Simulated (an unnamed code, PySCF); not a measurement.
# What r²SCAN and CCSD(T) cost for C4H3FO

C4H3FO (SMILES O=C=CC=CF) has 9 atoms, and is taken here as neutral and with spin multiplicity 1. A run at the CCSD(T)/def2-SVP level (99 basis functions) took 16 s in the unnamed code, on 2 threads of an Intel Xeon at 2.7 GHz.

Neighbour distances: C–F 1.34 Å, C–O 1.17 Å, C–C 1.33 to 1.45 Å, C–H 1.09 to 1.10 Å. Single points, computed with the unnamed code. Each one ran with 2 threads of an Intel Xeon at 2.7 GHz.
- MP2 (def2-TZVPP, 228 functions; 6 frozen orbitals): 7.8 s; energy −328.68432 hartree, correlation energy −1.09217 hartree
- CCSD(T) (def2-SVP, 99 functions; 6 frozen orbitals): 16 s; energy −328.13705 hartree, correlation energy −0.93567 hartree

No ratio is drawn from the two times, since the runs differ in settings.

Another geometry was used too. Neighbour distances: C–F 1.34 Å, C–O 1.16 Å, C–C 1.30 to 1.45 Å, C–H 1.08 Å. NMR calculation with field gradients and a triplet excitation, run with PySCF 2.14.0 (with in-house routines). Settings: pcSseg-1 (117 functions); density fitting; PBE0. Result: mean C shielding 64.4 ppm, mean H shielding 26.19 ppm, HOMO–LUMO gap 4.98 eV.

Neighbour distances: C–F 1.34 Å, C–O 1.16 Å, C–C 1.30 to 1.45 Å, C–H 1.08 Å. Single point, run with the unnamed code. Settings: def2-SVP (99 functions); no search from other starts. r²SCAN-D4 took 1.7 s on 2 threads of an Intel Xeon at 2.7 GHz. Result: energy −328.81378 hartree.

The CCSD(T)/def2-SVP run was launched with `dft run input.yaml --threads 2 --pin off --max-ram 4350MiB --events-out events.jsonl --progress --plain --runs-dir runs`.

Times are wall-clock times, each measured once on a shared host, where other jobs can slow it. The unnamed code was a development build of December 2026, and later builds may differ in speed. Unless noted, its times include a search for a lower state from other starts. The results hold for the settings shown, and need not be converged.
